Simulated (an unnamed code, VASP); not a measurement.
# Timings for In4Ga4N8: HSE06 and more

The system is an interface cell of composition In4Ga4N8. A run at the HSE06 level (16 atoms, 3×4×1 k mesh) took 13 s in the unnamed code, on one NVIDIA H100 GPU and 2 threads of an AMD EPYC 7R13 (Zen 3).

Cell: 16 atoms, edges of 5.186, 3.183 and 12.207 Å, angles of 90°. Single points with forces, populations and analysis of states, run with the unnamed code. Settings: a 3×4×1 k mesh; no spin polarisation. Hardware for each run: one NVIDIA H100 GPU and 2 threads of an AMD EPYC 7R13 (Zen 3).

| Method | Basis | Gap (eV) | Largest force (eV/Å) | Wall time |
| --- | --- | --- | --- | --- |
| r²SCAN | PAW, 500 eV | 0.69 | 0.069 | 3.3 s |
| HSE06 | PAW, 420 eV | 1.46 | 0.148 | 13 s |

No ratio is drawn from the two times, since the runs differ in settings.

Another structure of this composition: 16 atoms, edges of 3.360, 5.449 and 11.755 Å, angles of 90°. Single point with forces, stress and fields on a grid, computed with VASP 6.6.1. Settings: plane waves to 520 eV with PAW (Ga_d, In_d, N); an 8×6×4 k mesh; no spin polarisation. PBEsol result: gap 0.32 eV, largest force 0.033 eV/Å.

The HSE06 run was launched with `dft run in.yaml --threads 2 --pin off --max-ram 19000MiB --runs-dir r --events-out ev --progress --plain --backend cuda --devices 0, --max-vram 18GiB`.

Times are wall-clock times, each measured once on a host shared with other jobs, which makes it rough. Other jobs may have used the GPU too. The unnamed code was a development build of December 2026, and later builds may differ in speed. Gaps lie between the cell's highest filled and lowest empty level on the k mesh. The results hold for the settings shown, and need not be converged.
